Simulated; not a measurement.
# What PBE and RPA@PBE cost for C28H34

C28H34 has 62 atoms, and is taken here as neutral and with spin multiplicity 1. A run at the RPA@PBE/def2-SVP level (562 basis functions) needed 13 s, on one NVIDIA H100 GPU and 2 threads of an AMD EPYC 7R13 (Zen 3), building on an earlier run.

Neighbour distances: C–C 1.53 to 1.58 Å, C–H 1.11 Å. Single points, run with an electronic-structure code. Settings: no search from other starts. Hardware for each run: one NVIDIA H100 GPU and 2 threads of an AMD EPYC 7R13 (Zen 3).

| Method | Basis | Energy (hartree) | Correlation energy (hartree) | HOMO–LUMO gap (eV) | Dipole (D) | Wall time | Notes |
| --- | --- | --- | --- | --- | --- | --- | --- |
| LDA | def2-SVP (562 functions) | −1076.80726 | – | 5.55 | – | 7.5 s | density fitting; started from an earlier run |
| PBE-D4 | def2-SVP (562 functions) | −1085.43668 | – | 5.72 | 0.04 | 11 s | density fitting; started from an earlier run; also forces |
| r²SCAN-D4 | def2-SVP (562 functions) | −1086.17405 | – | 6.36 | 0.04 | 14 s | density fitting; started from an earlier run; also forces |
| HF | 6-31G (320 functions) | −1079.70128 | – | 14.49 | – | 6.5 s |  |
| HSE06-D3(BJ) | def2-SVP (562 functions) | −1085.54031 | – | – | 0.04 | 14 s | density fitting; also forces |
| PBE0-D4 | def2-SVP (562 functions) | −1085.62790 | – | 7.78 | – | 8.5 s | density fitting; started from an earlier run |
| ωB97M-V | def2-SVP (562 functions) | −1086.33875 | – | 11.59 | – | 17 s | density fitting; started from an earlier run |
| B2PLYP | def2-SVP (562 functions) | −1085.52456 | – | – | – | 10 s | 28 frozen orbitals; density fitting; started from an earlier run |
| MP2 | def2-SVP (562 functions) | −1083.27982 | −3.90503 | – | – | 8.5 s | 28 frozen orbitals; started from an earlier run |
| RPA@PBE | def2-SVP (562 functions) | −1085.34456 | −6.17518 | – | – | 13 s | 28 frozen orbitals; started from an earlier run |

No ratio to PBE-D4/def2-SVP is drawn for the higher levels, because of different settings or a start from an earlier run.

The RPA@PBE/def2-SVP run was launched with `dft run in.yaml --threads 2 --pin off --events-out ev --progress --plain --max-ram 32768MiB --backend cuda --devices 0, --max-vram 18GiB`.

Each time is the wall time of a single run on a host shared with other jobs, which makes it rough. Other jobs may have used the GPU too. The program was a development build of December 2026, and later builds may differ in speed. Results belong to these settings; their convergence is not shown here.
